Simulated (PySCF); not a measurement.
# The cost of calculations on C2H7B2N

C2H7B2N (SMILES BN(B)C=C) has 12 atoms, and is taken here as neutral and with spin multiplicity 1. An NMR calculation at the PBE0/6-311G** level (132 basis functions) needed 7.8 s in PySCF, on 1 thread of an Arm Neoverse V1.

Neighbour distances include: C–N 1.41 Å, B–N 1.42 Å, C–C 1.32 Å, C–H 1.08 Å. NMR calculations, run with PySCF 2.14.0 (with in-house routines). Settings: density fitting. Each one ran with 1 thread of an Arm Neoverse V1.

| Method | Basis | Mean C shielding (ppm) | Mean H shielding (ppm) | HOMO–LUMO gap (eV) | Wall time | Notes |
| --- | --- | --- | --- | --- | --- | --- |
| KT2 | pcSseg-1 (120 functions) | 60.2 | 25.95 | 3.95 | 8.6 s | continuum solvent, methanol; also field gradients and a triplet excitation |
| PBE0 | 6-311G** (132 functions) | 58.6 | 26.14 | 6.05 | 7.8 s |  |

No ratio is drawn from the two times, since the runs differ in settings.

Times are wall-clock times, each measured once on a host shared with other jobs, which makes it rough. Results belong to these settings; their convergence is not shown here.
